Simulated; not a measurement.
Ta2SiOI2 at 2 levels of theory: results, times and hardware

The system is a crystal of composition Ta2SiOI2. A run at the r²SCAN level (6 atoms, 10×10×10 k mesh) finished in 1.8 min, on 1 thread of an Intel Xeon at 2.7 GHz. Every run below took under five minutes.

Starting cell: 6 atoms, space group Immm, edges of 6.417 Å, angles of 137.9°, 115.6° and 79.9°, 25.82 Å³ per atom. Relaxation of cell and atoms, run with an electronic-structure code. Settings: plane waves to 420 eV with PAW; a 3×3×3 k mesh; no spin polarisation. PBE took 81 s on 1 thread of an Intel Xeon at 2.7 GHz. Result: relaxed volume 28.06 Å³/atom, no gap.

Another cell: 6 atoms, space group Immm, edges of 7.472 Å, angles of 149.2°, 124.8° and 64.6°, 28.91 Å³ per atom. Single point with forces and stress, computed with an electronic-structure code. Settings: plane waves to 500 eV with PAW; a 10×10×10 k mesh; no spin polarisation. r²SCAN took 1.8 min on 1 thread of an Intel Xeon at 2.7 GHz. Result: no gap, pressure −1.2 GPa, largest force 0.061 eV/Å.

The r²SCAN run was launched with:
    dft run input.yaml --threads 1 --pin off --max-ram 2560MiB --backend cpu --events-out ev --progress --plain --runs-dir out

Times are wall-clock times, each measured once on a shared host, where other jobs can slow it. The times of the program are those of a development build of December 2026. The 3×3×3 mesh is coarse, and a denser one would cost more. Results belong to these settings; their convergence is not shown here.
